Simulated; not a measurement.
# How long does HSE06 take for Al3N3?

The system is an interface cell of composition Al3N3. A run at the HSE06 level (6 atoms, 4×4×2 k mesh) finished in 7.2 s, on one NVIDIA H100 GPU and 2 threads of an AMD EPYC 7R13 (Zen 3). Every run below took under ten seconds.

Cell: 6 atoms, edges of 3.181, 3.181 and 7.506 Å, angles of 90°, 90° and 120°. Single points with forces, populations and analysis of states, run with an electronic-structure code. Settings: a 4×4×2 k mesh; no spin polarisation. Each one ran with one NVIDIA H100 GPU and 2 threads of an AMD EPYC 7R13 (Zen 3).

| Method | Basis | Gap (eV) | Largest force (eV/Å) | Wall time | Notes |
| --- | --- | --- | --- | --- | --- |
| r²SCAN | PAW, 500 eV | 3.67 | 0.024 | 6.1 s |  |
| HSE06 | PAW, 420 eV | 4.29 | 0.021 | 7.2 s | also fields on a grid |

No ratio is drawn from the two times, since the runs differ in settings.

The HSE06 run was launched with `dft run in.yaml --threads 2 --pin off --max-ram 30400MiB --runs-dir r --events-out ev --progress --plain --backend cuda --devices 0, --max-vram 18GiB`.

Times are wall-clock times, each measured once on a shared host, where other jobs can slow it. Other jobs may have used the GPU too. The times of the program are those of a development build of December 2026. Gaps lie between the cell's highest filled and lowest empty level on the k mesh. Results belong to these settings; their convergence is not shown here.
